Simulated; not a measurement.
# How long does r²SCAN take for Re3B?

The system is a crystal of composition Re3B. A relaxation of cell and atoms at the r²SCAN level (8 atoms, 12×12×6 k mesh) finished in 2.7 min, on 4 threads of an Arm Neoverse V2.

Starting cell: 8 atoms, space group Cmcm, edges of 4.876, 4.876 and 7.258 Å, angles of 90°, 90° and 145.5°, 12.21 Å³ per atom. Relaxations of cell and atoms, run with an electronic-structure code. Settings: no spin polarisation.
- PBE (plane waves to 420 eV with PAW; 8×8×4 mesh): 61 s on 2 threads of an Arm Neoverse V2; relaxed volume 12.52 Å³/atom, no gap
- r²SCAN (plane waves to 500 eV with PAW; 12×12×6 mesh): 2.7 min on 4 threads of an Arm Neoverse V2; relaxed volume 12.31 Å³/atom, no gap

No ratio is drawn from the two times, since the runs differ in hardware and settings.

The r²SCAN run was launched with `dft run input.yaml --threads 4 --pin off --max-ram 10240MiB --backend cpu --events-out ev --progress --plain --runs-dir out`.

Each time is the wall time of a single run on a shared host, where other jobs can slow it. The times of the program are those of a development build of December 2026. The results hold for the settings shown, and need not be converged.
